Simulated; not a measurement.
# Cu16Ga16AsSe31 at 2 levels of theory: results, times and hardware

The system is a supercell of composition Cu16Ga16AsSe31 with a charge of −1 per cell. A run at the HSE06 level (64 atoms, 1×1×1 shifted k mesh) needed 49 s, on one NVIDIA GB200 GPU and 8 threads of an Arm Neoverse V2. Every run below took under a minute.

Cell: 64 atoms, edges of 11.140, 11.140 and 11.071 Å, angles of 90°, 21.47 Å³ per atom. Single point with forces, populations and analysis of states, computed with an electronic-structure code. Settings: plane waves to 420 eV with PAW; a 1×1×1 shifted k mesh; no spin polarisation; symmetry off. HSE06 took 49 s on one NVIDIA GB200 GPU and 8 threads of an Arm Neoverse V2. Result: gap 2.15 eV, largest force 0.493 eV/Å.

Starting cell: 64 atoms, edges of 11.140, 11.140 and 11.071 Å, angles of 90°, 21.47 Å³ per atom. Its atoms' positions may differ from those above. Relaxation of the atoms, run with an electronic-structure code. Further output: populations. Settings: plane waves to 420 eV with PAW; a 1×1×1 shifted k mesh; no spin polarisation; symmetry off. PBEsol took 8.0 s on one NVIDIA GB200 GPU and 8 threads of an Arm Neoverse V2. Result: gap 1.14 eV.

The HSE06 run was launched with `dft run in.yaml --threads 8 --pin off --max-ram 118750MiB --runs-dir r --events-out ev --progress --plain --backend cuda --devices 0, --max-vram 170GiB`.

Each time is the wall time of a single run on a host shared with other jobs, which makes it rough. Other jobs may have used the GPU too. The program was a development build of December 2026, and later builds may differ in speed. Gaps lie between the cell's highest filled and lowest empty level on the k mesh. Results belong to these settings; their convergence is not shown here.
